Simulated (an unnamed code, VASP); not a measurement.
# Ga11Al5P16 at 2 levels of theory: results, times and hardware

The system is a periodic cell of composition Ga11Al5P16. A run at the HSE06 level (64 atoms, 1×1×1 k mesh) finished in 16 s in the unnamed code, on one NVIDIA GB200 GPU and 8 threads of an Arm Neoverse V2.

Cell: 64 atoms, space group P1, edges of 10.898 Å, angles of 90°, 20.22 Å³ per atom. Single point with forces, populations and analysis of states, run with the unnamed code. Settings: plane waves to 420 eV with PAW; a 1×1×1 k mesh; no spin polarisation. HSE06 took 16 s on one NVIDIA GB200 GPU and 8 threads of an Arm Neoverse V2. Result: gap 2.26 eV, largest force 0.097 eV/Å.

The cell is the same as above. Single point with forces, stress and fields on a grid, computed with VASP 6.6.1. Settings: plane waves to 520 eV with PAW (Al, Ga_d, P); a 1×1×1 shifted k mesh; no spin polarisation; symmetry off. PBEsol result: gap 1.95 eV, pressure 0.0 GPa, largest force 0.045 eV/Å.

A busy host probably lengthened the run of PBEsol.

The HSE06 run was launched with `dft run in.yaml --threads 8 --pin off --max-ram 118750MiB --runs-dir r --events-out ev --progress --plain --backend cuda --devices 0, --max-vram 170GiB`.

Each time is the wall time of a single run on a shared host, where other jobs can slow it. Other jobs may have used the GPU too. The unnamed code was a development build of December 2026, and later builds may differ in speed. Gaps are read on the k mesh, which can miss the band edges. Results belong to these settings; their convergence is not shown here.
